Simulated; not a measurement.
# What MP2 and CCSD(T) cost for BSi2N2H9

BSi2N2H9 has 14 atoms, and is taken here as neutral and with spin multiplicity 1. A run at the CCSD(T)/def2-SVP level (123 basis functions) needed 13 s, on 2 threads of an Intel Xeon Platinum 8259CL (Cascade Lake).

Neighbour distances include: Si–N 1.70 to 1.78 Å, B–Si 2.02 Å, Si–H 1.48 to 1.64 Å, N–H 1.02 Å. Single points, computed with an electronic-structure code. Each one ran with 2 threads of an Intel Xeon Platinum 8259CL (Cascade Lake).
- MP2 (def2-TZVPP, 303 functions; 13 frozen orbitals): 13 s; energy −717.61580 hartree, correlation energy −0.80186 hartree
- CCSD(T) (def2-SVP, 123 functions; 13 frozen orbitals): 13 s; energy −717.16614 hartree, correlation energy −0.72955 hartree

No cost ratio is given, since the runs differ in settings.

The CCSD(T)/def2-SVP run was launched with `dft run input.yaml --threads 2 --pin off --max-ram 5220MiB --events-out events.jsonl --progress --plain --runs-dir runs`.

Each time is the wall time of a single run on a shared host, where other jobs can slow it. The times of the program are those of a development build of December 2026. Unless noted, its times include a search for a lower state from other starts. The results hold for the settings shown, and need not be converged.
